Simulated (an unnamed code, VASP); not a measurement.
What r²SCAN cost for KNa4Cl5

The system is a crystal of composition KNa4Cl5. A relaxation of cell and atoms at the r²SCAN+rVV10 level (10 atoms, 6×6×6 k mesh) needed 44 s in the unnamed code, on 4 threads of an Arm Neoverse V2.

Starting cell: 10 atoms, space group I4/m, edges of 7.030 Å, angles of 99.8°, 99.8° and 131.3°, 23.78 Å³ per atom. Relaxation of cell and atoms, run with the unnamed code. Settings: plane waves to 500 eV with PAW; a 6×6×6 k mesh; no spin polarisation. r²SCAN+rVV10 took 44 s on 4 threads of an Arm Neoverse V2. Result: relaxed volume 23.45 Å³/atom, gap 5.82 eV.

The cell is the same as at the start above. Single point with forces and stress, computed with VASP 6.6.1. Settings: plane waves to 500 eV with PAW (Cl, K_sv, Na_pv); a 4×4×4 k mesh; no spin polarisation; PBEsol. Result: gap 4.92 eV, pressure 0.0 GPa.

The r²SCAN+rVV10 run was launched with:
    dft run input.yaml --threads 4 --pin off --max-ram 4608MiB --backend cpu --events-out ev --progress --plain --runs-dir out

Times are wall-clock times, each measured once on a host shared with other jobs, which makes it rough. The times of the unnamed code are those of a development build of December 2026. Gaps are read on the k mesh, which can miss the band edges. The results hold for the settings shown, and need not be converged.
